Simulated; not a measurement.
# Timings for Cd47S49: PBE, HSE06 and more

The system is a supercell of composition Cd47S49 with a charge of +1 per cell. A run at the HSE06 level (96 atoms, 1×1×1 shifted k mesh) needed 3.3 min, on one NVIDIA H100 GPU and 4 threads of an AMD EPYC 7R13 (Zen 3), building on an earlier run.

Cell: 96 atoms, edges of 14.424, 14.424 and 13.535 Å, angles of 90°, 90° and 120°, 25.40 Å³ per atom. Single points with forces, run with an electronic-structure code. Settings: a 1×1×1 shifted k mesh; spin-polarised; total moment held. Hardware for each run: one NVIDIA H100 GPU and 4 threads of an AMD EPYC 7R13 (Zen 3).

| Method | Basis | Gap (eV) | Largest force (eV/Å) | Net moment (μB) | Wall time | Notes |
| --- | --- | --- | --- | --- | --- | --- |
| PBE | PAW (an earlier set), 420 eV | 0.38 | 0.014 | 1.00 | 14 s | started from an earlier run |
| r²SCAN | PAW (an earlier set), 500 eV | 0.59 | 0.236 | 1.00 | 21 s |  |
| HSE06 | PAW (an earlier set), 420 eV | – | 0.446 | – | 3.3 min | started from an earlier run; also populations, field gradients and analysis of states |

No ratio to PBE is drawn for r²SCAN or HSE06, since the runs differ in settings. At one k point in this cell, the results of HSE06 may be off.

Times are wall-clock times, each measured once on a host shared with other jobs, which makes it rough. Other jobs may have used the GPU too. The program was a development build of December 2026, and later builds may differ in speed. With spin, its times can include a search for a lower state. Gaps lie between the cell's highest filled and lowest empty level on the k mesh. The results hold for the settings shown, and need not be converged.
